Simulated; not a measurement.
# What LDA and CCSD(T) cost for C2H6F2OSi

C2H6F2OSi (SMILES C[SiH](F)OCF) has 12 atoms, and is taken here as neutral and with spin multiplicity 1. A run at the CCSD(T)/def2-TZVPP level (281 basis functions) needed 4.9 min, on 4 threads of an Arm Neoverse V2. Every run below took under ten minutes.

Neighbour distances include: Si–F 1.60 Å, Si–O 1.65 Å, Si–C 1.84 Å, C–F 1.38 Å. Single points, run with an electronic-structure code. Each one ran with 4 threads of an Arm Neoverse V2.

| Method | Basis | Energy (hartree) | Correlation energy (hartree) | HOMO–LUMO gap (eV) | Dipole (D) | Wall time | Notes |
| --- | --- | --- | --- | --- | --- | --- | --- |
| LDA | def2-TZVPP (281 functions) | −640.79947 | – | 7.35 | – | 1.2 s |  |
| revPBE-D4 | def2-TZVPP (281 functions) | −644.35157 | – | 7.58 | – | 2.0 s |  |
| B97M-V | def2-TZVPP (281 functions) | −644.34647 | – | 8.26 | – | 9.5 s |  |
| r²SCAN-D4 | def2-TZVPP (281 functions) | −644.32443 | – | 8.39 | 0.50 | 4.6 s | also forces |
| HSE06-D4 | def2-TZVPP (281 functions) | −644.00666 | – | 9.15 | – | 3.0 s |  |
| PBE0-D4 | def2-TZVPP (281 functions) | −644.02990 | – | 9.93 | – | 2.8 s |  |
| ωB97X-V | def2-TZVPP (281 functions) | −644.35532 | – | 14.38 | – | 7.5 s |  |
| B2PLYP | def2-TZVPP (281 functions) | −644.16957 | – | – | – | 5.5 s | 10 frozen orbitals |
| MP2 | def2-QZVPP (535 functions) | −643.52253 | −1.29530 | – | – | 23 s | 10 frozen orbitals |
| RPA@PBE | def2-TZVPP (281 functions) | −644.01416 | −1.88853 | – | – | 5.5 s | 10 frozen orbitals |
| CCSD(T) | def2-TZVPP (281 functions) | −643.47224 | −1.27102 | – | – | 4.9 min | 10 frozen orbitals |

With matching settings and hardware, B2PLYP/def2-TZVPP took about 4.4 times as long as LDA/def2-TZVPP, RPA@PBE/def2-TZVPP about 4.4 times and CCSD(T)/def2-TZVPP about 240 times. No ratio to LDA/def2-TZVPP is drawn for r²SCAN-D4/def2-TZVPP or MP2/def2-QZVPP, since the runs differ in settings.

The CCSD(T)/def2-TZVPP run was launched with `dft run in.yaml --threads 4 --pin off --events-out ev --progress --plain --max-ram 10444MiB`.

Each time is the wall time of a single run on a host shared with other jobs, which makes it rough. The program was a development build of December 2026, and later builds may differ in speed. Unless noted, its times include a search for a lower state from other starts. The results hold for the settings shown, and need not be converged.
